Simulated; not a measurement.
The cost of calculations on InSiH5SeO

InSiH5SeO has 9 atoms, and is taken here with a charge of +1 and with spin multiplicity 2. A run at the PBE0/def2-TZVPD level (241 basis functions) finished in 22 s, on 4 threads of an Intel Xeon Platinum 8488C (Sapphire Rapids). Every run below took under a minute.

Neighbour distances include: In–Se 2.49 Å, In–O 1.98 Å, Si–O 1.62 Å, In–H 1.70 Å. Single point with forces, run with an electronic-structure code. Settings: def2-mTZVP (133 functions); restricted open-shell; core potential. LC-ωPBE took 5.5 s on 4 threads of an Intel Xeon Platinum 8488C (Sapphire Rapids). Result: energy −2958.72619 hartree.

Another geometry was used too. Neighbour distances include: In–Se 2.62 Å, In–O 1.86 Å, Si–O 1.65 Å, In–H 1.65 Å. The geometry need not be a minimum. Single point, run with an electronic-structure code. Settings: def2-TZVPD (241 functions); unrestricted; core potential. PBE0 took 22 s on 4 threads of an Intel Xeon Platinum 8488C (Sapphire Rapids). Result: energy −2958.70215 hartree.

The PBE0/def2-TZVPD run was launched with:
    dft run in.yaml --threads 4 --pin off --events-out ev --progress --plain --max-ram 10444MiB

Each time is the wall time of a single run on a host shared with other jobs, which makes it rough. The times of the program are those of a development build of December 2026. Unless noted, its times include a search for a lower state from other starts. The results hold for the settings shown, and need not be converged.
